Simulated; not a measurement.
# How long does CCSD(T) take for BSi3H8F?

BSi3H8F (SMILES B[SiH]([SiH3])[SiH2]F) has 13 atoms, and is taken here as neutral and with spin multiplicity 1. A run at the CCSD(T)/def2-SVP level (122 basis functions) needed 6.0 s, on 2 threads of an Intel Xeon 6975P-C (Granite Rapids). Every run below took under ten seconds.

Neighbour distances include: Si–Si 2.35 to 2.36 Å, Si–F 1.64 Å, B–Si 1.99 Å, Si–H 1.49 to 1.50 Å. Single points, computed with an electronic-structure code. Each one ran with 2 threads of an Intel Xeon 6975P-C (Granite Rapids).

| Method | Basis | Energy (hartree) | Correlation energy (hartree) | Wall time | Notes |
| --- | --- | --- | --- | --- | --- |
| MP2 | def2-TZVPP (300 functions) | −996.41068 | −0.72384 | 6.3 s | 17 frozen orbitals |
| CCSD(T) | def2-SVP (122 functions) | −995.87783 | −0.65855 | 6.0 s | 17 frozen orbitals |

No ratio is drawn from the two times, since the runs differ in settings.

Another geometry was used too. Neighbour distances include: Si–Si 2.33 to 2.34 Å, Si–F 1.62 Å, B–Si 1.94 Å, Si–H 1.46 to 1.49 Å. Single point, computed with an electronic-structure code. Settings: def2-SVP (122 functions); no search from other starts. r²SCAN-D4 took 1.4 s on 2 threads of an Intel Xeon 6975P-C (Granite Rapids). Result: energy −997.46441 hartree, HOMO–LUMO gap 3.97 eV.

The CCSD(T)/def2-SVP run was launched with `dft run input.yaml --threads 2 --pin off --max-ram 5220MiB --events-out events.jsonl --progress --plain --runs-dir runs`.

Each time is the wall time of a single run on a shared host, where other jobs can slow it. The times of the program are those of a development build of December 2026. Unless noted, its times include a search for a lower state from other starts. Results belong to these settings; their convergence is not shown here.
